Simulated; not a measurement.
# C3H2BrNO: results and run times by method

C3H2BrNO (SMILES Brc1cnco1) has 8 atoms, and is taken here as neutral and with spin multiplicity 1. A run at the CCSD(T)/def2-SVP level (112 basis functions) finished in 11 s, on 2 threads of an Intel Xeon 6975P-C (Granite Rapids). Every run below took under a minute.

Neighbour distances include: C–Br 1.86 Å, C–O 1.37 Å, C–N 1.30 to 1.39 Å, C–C 1.38 Å. Single points, run with an electronic-structure code. Each run used 2 threads of an Intel Xeon 6975P-C (Granite Rapids).
- MP2 (def2-TZVPP, 231 functions; 14 frozen orbitals): 5.1 s; energy −2817.72201 hartree, correlation energy −1.17420 hartree
- CCSD(T) (def2-SVP, 112 functions; 14 frozen orbitals): 11 s; energy −2816.96138 hartree, correlation energy −1.01393 hartree

No cost ratio is given, since the runs differ in settings.

Another geometry was used too. Neighbour distances include: C–Br 1.86 Å, C–O 1.34 to 1.35 Å, C–N 1.29 to 1.36 Å, C–C 1.36 Å. Single point, run with an electronic-structure code. Settings: def2-SVP (112 functions); no search from other starts. r²SCAN-D4 took 0.94 s on 2 threads of an Intel Xeon 6975P-C (Granite Rapids). Result: energy −2818.98913 hartree, HOMO–LUMO gap 5.02 eV.

The CCSD(T)/def2-SVP run was launched with `dft run input.yaml --threads 2 --pin off --max-ram 5220MiB --events-out events.jsonl --progress --plain --runs-dir runs`.

Each time is the wall time of a single run on a host shared with other jobs, which makes it rough. The program was a development build of December 2026, and later builds may differ in speed. Unless noted, its times include a search for a lower state from other starts. Results belong to these settings; their convergence is not shown here.
